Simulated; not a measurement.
How long does r²SCAN take for In2NH4O?

In2NH4O (SMILES [H].[NH2][In]<-[OH][In]) has 8 atoms, and is taken here as neutral and with spin multiplicity 2. A run at the r²SCAN-D4/def2-SVP level (100 basis functions) took 2.7 s, on 2 threads of an Intel Xeon Platinum 8488C (Sapphire Rapids). Every run below took under ten seconds.

Neighbour distances: In–O 2.18 to 2.38 Å, In–N 2.26 Å, O–H 0.96 Å, N–H 1.02 Å. No bond of normal length joins In2NH3O and H, which come within 2.40 Å. Single points, computed with an electronic-structure code. Settings: unrestricted. Each run used 2 threads of an Intel Xeon Platinum 8488C (Sapphire Rapids).

Method     Basis                     Energy (hartree)  Wall time  Notes
r²SCAN-D4  def2-SVP (100 functions)  −512.61573        2.7 s      no search from other starts; core potential
HF         STO-3G (68 functions)     −11495.53810      5.7 s

No cost ratio is given, since the runs differ in settings.

The r²SCAN-D4/def2-SVP run was launched with:
    dft run input.yaml --threads 2 --pin off --max-ram 4350MiB --events-out events.jsonl --progress --plain --runs-dir runs

Times are wall-clock times, each measured once on a shared host, where other jobs can slow it. The program was a development build of December 2026, and later builds may differ in speed. Unless noted, its times include a search for a lower state from other starts. Results belong to these settings; their convergence is not shown here.
